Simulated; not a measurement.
The cost of calculations on CH4Ge

CH4Ge has 6 atoms, and is taken here with a charge of +1 and with spin multiplicity 4, which need not be its ground state. A run at the CCSDT(Q)/cc-pVDZ level (61 basis functions) took 50 s, on 1 thread of an Arm Neoverse V1.

Neighbour distances: Ge–C 1.97 Å, Ge–H 1.55 Å, C–H 1.09 Å. Single points, computed with an electronic-structure code. Settings: cc-pVDZ (61 functions); unrestricted. Hardware for each run: 1 thread of an Arm Neoverse V1.

Method    Energy (hartree)  Correlation energy (hartree)  Wall time  Notes
PBE       −2116.60502       –                             2.0 s
r²SCAN    −2116.94761       –                             6.0 s      also forces
HF        −2115.08818       –                             1.4 s
B3LYP     −2117.02802       –                             3.1 s
r²SCANh   −2116.93934       –                             5.5 s
ωB97X-V   −2116.76510       –                             12 s
B2PLYP    −2116.51120       –                             3.1 s      15 frozen orbitals
RPA@PBE   −2115.42690       −0.36544                      3.5 s      15 frozen orbitals
CCSD(T)   −2115.31290       −0.22471                      10 s       15 frozen orbitals; also forces
CCSDT(Q)  −2115.31416       −0.22597                      50 s       15 frozen orbitals

No ratio to PBE is drawn for the higher levels, because of different settings or searches for a lower state. CCSDT(Q) lies 1.26 millihartree below CCSD(T).

The CCSDT(Q) run was launched with:
    dft run in.yaml --threads 1 --pin off --events-out ev --progress --plain --max-ram 2393MiB

Each time is the wall time of a single run on a shared host, where other jobs can slow it. The program was a development build of December 2026, and later builds may differ in speed. Unless noted, its times include a search for a lower state from other starts. The results hold for the settings shown, and need not be converged.
